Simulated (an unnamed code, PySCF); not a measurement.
# The cost of calculations on C3H12OSi2

C3H12OSi2 (SMILES CC[SiH2]O[SiH2]C) has 18 atoms, and is taken here as neutral and with spin multiplicity 1. A run at the CCSD(T)/def2-SVP level (152 basis functions) took 31 s in the unnamed code, on 4 threads of an Arm Neoverse V1.

Neighbour distances include: Si–O 1.62 Å, Si–C 1.90 Å, C–C 1.52 Å, Si–H 1.46 to 1.47 Å. NMR calculations with field gradients, run with PySCF 2.14.0 (with in-house routines). Settings: density fitting. Hardware for each run: 1 thread of an Arm Neoverse N1.

| Method | Basis | Mean C shielding (ppm) | Mean H shielding (ppm) | HOMO–LUMO gap (eV) | Notes |
| --- | --- | --- | --- | --- | --- |
| HCTH407 | pcSseg-0 (86 functions) | 183.6 | 31.01 | 6.80 |  |
| PBE0 | pcSseg-1 (176 functions) | 180.8 | 29.54 | 8.61 | also fields on a grid |

Another geometry was used too. Neighbour distances include: Si–O 1.66 Å, Si–C 1.88 Å, C–C 1.53 Å, Si–H 1.49 to 1.50 Å. Single points, computed with the unnamed code. Each one ran with 4 threads of an Arm Neoverse V1.

| Method | Basis | Energy (hartree) | Correlation energy (hartree) | Wall time | Notes |
| --- | --- | --- | --- | --- | --- |
| MP2 | def2-TZVPP (376 functions) | −774.55647 | −1.01906 | 11 s | 14 frozen orbitals |
| CCSD(T) | def2-SVP (152 functions) | −774.02194 | −0.92377 | 31 s | 14 frozen orbitals |

No ratio is drawn from the two times, since the runs differ in settings.

Neighbour distances include: Si–O 1.62 Å, Si–C 1.90 Å, C–C 1.52 Å, Si–H 1.46 to 1.47 Å. Single point, computed with the unnamed code. Settings: def2-SVP (152 functions); no search from other starts. r²SCAN-D4 took 1.9 s on 4 threads of an Arm Neoverse V1. Result: energy −775.34133 hartree.

The CCSD(T)/def2-SVP run was launched with `dft run input.yaml --threads 4 --pin off --max-ram 7830MiB --events-out events.jsonl --progress --plain --runs-dir runs`.

Times are wall-clock times, each measured once on a host shared with other jobs, which makes it rough. The unnamed code was a development build of December 2026, and later builds may differ in speed. Unless noted, its times include a search for a lower state from other starts. The results hold for the settings shown, and need not be converged.
